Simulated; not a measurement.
# How long does PBE0 take for CH2NaO?

CH2NaO has 5 atoms, and is taken here with a charge of −1 and with spin multiplicity 1. A run at the PBE0-D4/def2-TZVPD level (130 basis functions) needed 3.8 s, on 1 thread of an Arm Neoverse V1.

Neighbour distances: C–O 1.21 Å, O–H 0.66 Å, C–H 1.11 Å. No bond of normal length joins CH2O and Na, which come within 3.53 Å. Single point with forces, run with an electronic-structure code. Settings: def2-TZVPD (130 functions). PBE0-D4 took 3.8 s on 1 thread of an Arm Neoverse V1. Result: energy −276.15183 hartree.

Another geometry was used too. Neighbour distances: C–O 1.24 Å, O–H 1.04 Å, C–H 1.12 Å. No bond of normal length joins CH2O and Na, which come within 3.18 Å. Single point with forces, computed with an electronic-structure code. Settings: def2-TZVPD (130 functions). PBE-D4 took 9.6 s on 1 thread of an Arm Neoverse N1. Result: energy −276.41820 hartree.

The PBE0-D4 run was launched with `dft run input.yaml --threads 1 --pin off --max-ram 2560MiB --backend cpu --events-out ev --progress --plain --runs-dir out`.

Times are wall-clock times, each measured once on a host shared with other jobs, which makes it rough. The times of the program are those of a development build of December 2026. Unless noted, its times include a search for a lower state from other starts. Results belong to these settings; their convergence is not shown here.
